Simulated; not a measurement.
# C3H9AlO2: results and run times by method

C3H9AlO2 (SMILES C[O][Al]([CH3])[CH2]O) has 15 atoms, and is taken here as neutral and with spin multiplicity 1. A run at the CCSD(T)/def2-SVP level (133 basis functions) finished in 69 s, on 2 threads of an AMD EPYC (Zen 3). Every run below took under five minutes.

Neighbour distances include: Al–O 1.71 Å, Al–C 1.95 to 1.97 Å, C–O 1.39 to 1.42 Å, O–H 0.97 Å. Single points, computed with an electronic-structure code. Hardware for each run: 2 threads of an AMD EPYC (Zen 3).

| Method | Basis | Energy (hartree) | Correlation energy (hartree) | Wall time | Notes |
| --- | --- | --- | --- | --- | --- |
| MP2 | def2-TZVPP (323 functions) | −511.72409 | −1.08406 | 27 s | 10 frozen orbitals |
| CCSD(T) | def2-SVP (133 functions) | −511.18181 | −0.94610 | 69 s | 10 frozen orbitals |

No cost ratio is given, since the runs differ in settings.

Another geometry was used too. Neighbour distances include: Al–O 1.65 Å, Al–C 1.99 to 2.04 Å, C–O 1.40 to 1.43 Å, O–H 0.96 Å. Single point, run with an electronic-structure code. Settings: def2-SVP (133 functions); no search from other starts. r²SCAN-D4 took 5.4 s on 2 threads of an AMD EPYC (Zen 3). Result: energy −512.17784 hartree, HOMO–LUMO gap 4.66 eV.

The CCSD(T)/def2-SVP run was launched with `dft run input.yaml --threads 2 --pin off --max-ram 5220MiB --events-out events.jsonl --progress --plain --runs-dir runs`.

Each time is the wall time of a single run on a host shared with other jobs, which makes it rough. The program was a development build of December 2026, and later builds may differ in speed. Unless noted, its times include a search for a lower state from other starts. The results hold for the settings shown, and need not be converged.
